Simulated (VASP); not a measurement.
# C: results and run times by method

The system is a periodic cell of composition C. A run at the HSE06 level (64 atoms, 1×1×1 k mesh) needed 5.5 min in VASP, with 1 MPI rank on an AMD EPYC (Zen 5). Every run below took under ten minutes.

Cell: 64 atoms, space group P1, edges of 7.108 Å, angles of 90°, 5.61 Å³ per atom. Single points with forces and stress, computed with VASP 6.6.1. Settings: a 1×1×1 k mesh; no spin polarisation. Hardware for each run: 1 MPI rank on an AMD EPYC (Zen 5).
- PBE (plane waves to 600 eV with PAW (C); also fields on a grid): 92 s; gap 0.60 eV, pressure 36.9 GPa, largest force 18.946 eV/Å
- HSE06 (plane waves to 520 eV with PAW (C); PRECFOCK = Fast): 5.5 min; gap 1.62 eV, pressure 27.1 GPa, largest force 19.886 eV/Å

No cost ratio is given, since the runs differ in settings. The forces show that the atoms are well away from equilibrium. The time of HSE06 includes a first step with PBE, which took 68 s.

Each step of the HSE06 run was launched with `mpirun -np 1 vasp_gam > vasp.out`.

Times are wall-clock times, each measured once on a host shared with other jobs, which makes it rough. Gaps are read on the k mesh, which can miss the band edges. The 1×1×1 mesh is coarse, and a denser one would cost more. Results belong to these settings; their convergence is not shown here.
